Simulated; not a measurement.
# Mo23S48 at 2 levels of theory: results, times and hardware

The system is a supercell of composition Mo23S48. A run at the HSE06 level (71 atoms, 1×1×1 shifted k mesh) took 34 s, on one NVIDIA H100 GPU and 4 threads of an AMD EPYC 7R13 (Zen 3). Every run below took under a minute.

Cell: 71 atoms, edges of 10.816, 10.816 and 12.080 Å, angles of 90°, 90° and 120°, 17.24 Å³ per atom. Single points with forces, computed with an electronic-structure code. Settings: a 1×1×1 shifted k mesh; no spin polarisation. Each one ran with one NVIDIA H100 GPU and 4 threads of an AMD EPYC 7R13 (Zen 3).

| Method | Basis | Gap (eV) | Largest force (eV/Å) | Wall time |
| --- | --- | --- | --- | --- |
| r²SCAN | PAW, 500 eV | 0.43 | 0.219 | 11 s |
| HSE06 | PAW, 420 eV | 0.83 | 0.579 | 34 s |

No ratio is drawn from the two times, since the runs differ in settings.

Each time is the wall time of a single run on a host shared with other jobs, which makes it rough. Other jobs may have used the GPU too. The times of the program are those of a development build of December 2026. Gaps lie between the cell's highest filled and lowest empty level on the k mesh. The results hold for the settings shown, and need not be converged.
